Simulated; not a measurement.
# C2H2OSi at 6 levels of theory: results, times and hardware

C2H2OSi has 6 atoms, and is taken here as neutral and with spin multiplicity 1. A run at the CCSD(T)/def2-TZVPP level (163 basis functions) finished in 29 s, on 2 threads of an Arm Neoverse V1. Every run below took under a minute.

Neighbour distances: Si–O 2.19 Å, Si–C 1.93 to 1.94 Å, C–O 1.31 to 1.50 Å, C–H 1.08 to 1.09 Å. Single points, run with an electronic-structure code. Settings: def2-TZVPP (163 functions). Each one ran with 2 threads of an Arm Neoverse V1.

| Method | Energy (hartree) | Correlation energy (hartree) | HOMO–LUMO gap (eV) | Wall time | Notes |
| --- | --- | --- | --- | --- | --- |
| PBE-D4 | −441.68241 | – | – | 2.0 s |  |
| r²SCAN-D4 | −441.88173 | – | – | 4.1 s |  |
| B3LYP-D4 | −442.02111 | – | – | 2.4 s |  |
| PBE0-D4 | −441.69816 | – | 2.64 | 2.3 s |  |
| ωB97M-V | −441.92931 | – | – | 8.0 s |  |
| CCSD(T) | −441.24871 | −0.69945 | – | 29 s | 8 frozen orbitals |

With matching settings and hardware, r²SCAN-D4 took about 2.0 times as long as PBE-D4, ωB97M-V about 3.9 times and CCSD(T) about 14 times. The T1 diagnostic reaches 0.050, so coupled cluster is less dependable here than usual.

The CCSD(T) run was launched with `dft run in.yaml --threads 2 --pin off --events-out ev --progress --plain --max-ram 4352MiB`.

Each time is the wall time of a single run on a host shared with other jobs, which makes it rough. The program was a development build of December 2026, and later builds may differ in speed. Unless noted, its times include a search for a lower state from other starts. The results hold for the settings shown, and need not be converged.
